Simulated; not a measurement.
# What r²SCAN and CCSD(T) cost for C5H8BN

C5H8BN (SMILES Bc1cc[nH]c1C) has 15 atoms, and is taken here as neutral and with spin multiplicity 1. A run at the CCSD(T)/def2-SVP level (138 basis functions) took 29 s, on 2 threads of an Intel Xeon Platinum 8488C (Sapphire Rapids).

Neighbour distances include: C–N 1.36 to 1.39 Å, C–C 1.37 to 1.49 Å, B–C 1.51 Å, N–H 1.01 Å. Single points, run with an electronic-structure code. Each one ran with 2 threads of an Intel Xeon Platinum 8488C (Sapphire Rapids).
- MP2 (def2-TZVPP, 329 functions; 7 frozen orbitals): 11 s; energy −274.32994 hartree, correlation energy −1.11539 hartree
- CCSD(T) (def2-SVP, 138 functions; 7 frozen orbitals): 29 s; energy −273.92595 hartree, correlation energy −1.00856 hartree

No cost ratio is given, since the runs differ in settings.

Another geometry was used too. Neighbour distances include: C–N 1.35 to 1.37 Å, C–C 1.36 to 1.49 Å, B–C 1.52 Å, N–H 1.01 Å. Single point, computed with an electronic-structure code. Settings: def2-SVP (138 functions); no search from other starts. r²SCAN-D4 took 2.3 s on 2 threads of an Intel Xeon Platinum 8488C (Sapphire Rapids). Result: energy −274.56729 hartree, HOMO–LUMO gap 3.73 eV.

The CCSD(T)/def2-SVP run was launched with `dft run input.yaml --threads 2 --pin off --max-ram 5220MiB --events-out events.jsonl --progress --plain --runs-dir runs`.

Times are wall-clock times, each measured once on a shared host, where other jobs can slow it. The times of the program are those of a development build of December 2026. Unless noted, its times include a search for a lower state from other starts. Results belong to these settings; their convergence is not shown here.
